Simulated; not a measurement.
# What PBE and CCSD(T) cost for C4H2Te

C4H2Te has 7 atoms, and is taken here as neutral and with spin multiplicity 1. A run at the CCSD(T)/def2-TZVPP level (202 basis functions) finished in 2.6 min, on 2 threads of an Arm Neoverse V2, building on an earlier run. Every run below took under five minutes.

Neighbour distances: C–Te 2.05 Å, C–C 1.23 Å, C–H 1.08 Å. Single points, run with an electronic-structure code. Settings: no search from other starts; core potential; started from an earlier run. Hardware for each run: 2 threads of an Arm Neoverse V2.

| Method | Basis | Energy (hartree) | Correlation energy (hartree) | HOMO–LUMO gap (eV) | Dipole (D) | Wall time | Notes |
| --- | --- | --- | --- | --- | --- | --- | --- |
| PBE-D4 | def2-TZVP (186 functions) | −421.34434 | – | 3.14 | 0.29 | 2.6 s | also forces |
| revPBE-D4 | def2-TZVP (186 functions) | −421.57016 | – | 3.16 | – | 2.1 s |  |
| B97M-V | def2-TZVP (186 functions) | −421.53635 | – | 3.53 | – | 10 s |  |
| r²SCAN-D4 | def2-TZVP (186 functions) | −421.55118 | – | 3.49 | – | 4.7 s |  |
| HF | def2-TZVP (186 functions) | −419.53193 | – | 10.34 | – | 3.1 s |  |
| HSE06-D4 | def2-TZVP (186 functions) | −421.35055 | – | 4.22 | – | 3.4 s |  |
| PBE0-D4 | def2-TZVP (186 functions) | −421.36105 | – | 4.98 | – | 3.3 s |  |
| ωB97M-V | def2-TZVP (186 functions) | −421.45998 | – | 8.92 | – | 10 s |  |
| PBE-QIDH | def2-TZVP (186 functions) | −421.16406 | – | – | – | 6.0 s | 8 frozen orbitals |
| MP2 | def2-TZVP (186 functions) | −420.59185 | −1.05991 | – | – | 3.1 s | 8 frozen orbitals |
| RPA@PBE | def2-TZVP (186 functions) | −420.99861 | −1.51800 | – | – | 6.0 s | 8 frozen orbitals |
| CCSD(T) | def2-TZVPP (202 functions) | −420.62970 | −1.09701 | – | – | 2.6 min | 8 frozen orbitals |

No ratio to PBE-D4/def2-TZVP is drawn for the higher levels, since the runs differ in settings.

The CCSD(T)/def2-TZVPP run was launched with `dft run in.yaml --threads 2 --pin off --events-out ev --progress --plain --max-ram 4352MiB`.

Times are wall-clock times, each measured once on a host shared with other jobs, which makes it rough. The program was a development build of December 2026, and later builds may differ in speed. Results belong to these settings; their convergence is not shown here.
